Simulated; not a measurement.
# Timings for SrBiO2I: PBE and r²SCAN

The system is a crystal of composition SrBiO2I. A run at the r²SCAN level (10 atoms, 6×6×4 k mesh) finished in 52 s, on 2 threads of an Arm Neoverse V1.

Cell: 10 atoms, space group Cmcm, edges of 7.462, 7.462 and 5.764 Å, angles of 90°, 90° and 133.4°, 23.33 Å³ per atom. Single points with forces, stress and bands on a path, computed with an electronic-structure code. Settings: a 6×6×4 k mesh; no spin polarisation. Each run used 2 threads of an Arm Neoverse V1.

| Method | Basis | Gap (eV) | Pressure (GPa) | Largest force (eV/Å) | Wall time |
| --- | --- | --- | --- | --- | --- |
| PBE | PAW, 420 eV | 2.93 | 1.9 | 0.462 | 24 s |
| r²SCAN | PAW, 500 eV | 3.37 | 0.0 | 0.004 | 52 s |

No ratio is drawn from the two times, since the runs differ in settings.

Starting cell: 10 atoms, space group Cmcm, edges of 5.852, 7.351 and 5.717 Å, angles of 90°, 90° and 66.5°, 22.56 Å³ per atom. Relaxation of cell and atoms, run with an electronic-structure code. Further output: DOS, Bader charges, populations and fields on a grid. Settings: plane waves to 500 eV with PAW; a 5×5×4 k mesh; no spin polarisation; started from an earlier run. r²SCAN took 2.6 min on 2 threads of an Intel Xeon 6975P-C (Granite Rapids). Result: relaxed volume 23.31 Å³/atom, gap 3.35 eV.

The r²SCAN (single point) run was launched with `dft run input.yaml --threads 2 --pin off --max-ram 3686MiB --backend cpu --events-out ev --progress --plain --runs-dir out`.

Times are wall-clock times, each measured once on a shared host, where other jobs can slow it. The times of the program are those of a development build of December 2026. Gaps are read on the k mesh, which can miss the band edges. The results hold for the settings shown, and need not be converged.
